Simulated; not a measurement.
# The cost of calculations on SrRuO4

The system is a crystal of composition SrRuO4. A run at the r²SCAN level (12 atoms, 10×10×10 k mesh) took 3.9 min, on 4 threads of an Intel Xeon at 2.7 GHz. Every run below took under five minutes.

Cell: 12 atoms, space group I4_1/a, edges of 7.261 Å, angles of 136.1°, 136.1° and 63.9°, 15.15 Å³ per atom. Single points with forces, stress, bands on a path and populations, computed with an electronic-structure code. Settings: a 10×10×10 k mesh; spin-polarised. Each run used 4 threads of an Intel Xeon at 2.7 GHz.
- PBE (plane waves to 420 eV with PAW; also fields on a grid): 92 s; no gap, pressure 0.0 GPa, largest force 0.001 eV/Å, net moment 3.97 μB
- r²SCAN (plane waves to 500 eV with PAW): 3.9 min; gap 0.64 eV, pressure −3.9 GPa, largest force 0.407 eV/Å, net moment 4.00 μB

No ratio is drawn from the two times, since the runs differ in settings.

The r²SCAN run was launched with `dft run input.yaml --threads 4 --pin off --max-ram 10240MiB --backend cpu --events-out ev --progress --plain --runs-dir out`.

Times are wall-clock times, each measured once on a host shared with other jobs, which makes it rough. The times of the program are those of a development build of December 2026. With spin, its times can include a search for a lower state. Gaps are read on the k mesh, which can miss the band edges. Some runs may not have reached the lowest state. The results hold for the settings shown, and need not be converged.
